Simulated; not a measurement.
# How long does CCSD(T) take for C4H4N2O?

C4H4N2O (SMILES O=Cn1cccn1) has 11 atoms, and is taken here as neutral and with spin multiplicity 1. A run at the CCSD(T)/def2-SVP level (118 basis functions) needed 29 s, on 2 threads of an Arm Neoverse V1. Every run below took under a minute.

Neighbour distances include: C–O 1.20 Å, N–N 1.36 Å, C–N 1.32 to 1.40 Å, C–C 1.37 to 1.43 Å. Single points, computed with an electronic-structure code. Hardware for each run: 2 threads of an Arm Neoverse V1.

| Method | Basis | Energy (hartree) | Correlation energy (hartree) | Wall time | Notes |
| --- | --- | --- | --- | --- | --- |
| MP2 | def2-TZVPP (273 functions) | −338.91567 | −1.25373 | 11 s | 7 frozen orbitals |
| CCSD(T) | def2-SVP (118 functions) | −338.36691 | −1.09146 | 29 s | 7 frozen orbitals |

No ratio is drawn from the two times, since the runs differ in settings.

Another geometry was used too. Neighbour distances include: C–O 1.20 Å, N–N 1.35 Å, C–N 1.30 to 1.38 Å, C–C 1.36 to 1.42 Å. Single point, computed with an electronic-structure code. Settings: def2-SVP (118 functions); no search from other starts. r²SCAN-D4 took 1.0 s on 2 threads of an AMD EPYC 9R45 (Zen 5). Result: energy −339.10070 hartree.

The CCSD(T)/def2-SVP run was launched with `dft run input.yaml --threads 2 --pin off --max-ram 5220MiB --events-out events.jsonl --progress --plain --runs-dir runs`.

Times are wall-clock times, each measured once on a host shared with other jobs, which makes it rough. The times of the program are those of a development build of December 2026. Unless noted, its times include a search for a lower state from other starts. The results hold for the settings shown, and need not be converged.
